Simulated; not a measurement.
# Al7SiCN7: results and run times by method

The system is a periodic cell of composition Al7SiCN7. A run at the HSE06 level (96 atoms, 1×1×1 shifted k mesh) took 50 s, on one NVIDIA H100 GPU and 2 threads of an AMD EPYC 7R13 (Zen 3). Every run below took under a minute.

Cell: 96 atoms, space group P1, edges of 9.339, 10.803 and 9.977 Å, angles of 90°, 10.49 Å³ per atom. Single point with forces, populations, fields on a grid and analysis of states, computed with an electronic-structure code. Settings: plane waves to 420 eV with PAW; a 1×1×1 shifted k mesh; no spin polarisation; symmetry off. HSE06 took 50 s on one NVIDIA H100 GPU and 2 threads of an AMD EPYC 7R13 (Zen 3). Result: gap 4.36 eV, largest force 0.118 eV/Å.

Starting cell: 96 atoms, space group P1, edges of 9.328, 10.771 and 9.982 Å, angles of 90°, 10.45 Å³ per atom. Relaxation of the atoms and part of the cell, run with an electronic-structure code. Further output: populations and fields on a grid. Settings: plane waves to 420 eV with PAW; a 1×1×1 shifted k mesh; no spin polarisation; symmetry off. PBEsol took 21 s on one NVIDIA H100 GPU and 2 threads of an AMD EPYC 7R13 (Zen 3). Result: relaxed volume 10.49 Å³/atom, gap 3.18 eV.

The HSE06 run was launched with `dft run in.yaml --threads 2 --pin off --max-ram 30400MiB --runs-dir r --events-out ev --progress --plain --backend cuda --devices 0, --max-vram 18GiB`.

Times are wall-clock times, each measured once on a host shared with other jobs, which makes it rough. Other jobs may have used the GPU too. The times of the program are those of a development build of December 2026. Gaps are read on the k mesh, which can miss the band edges. The results hold for the settings shown, and need not be converged.
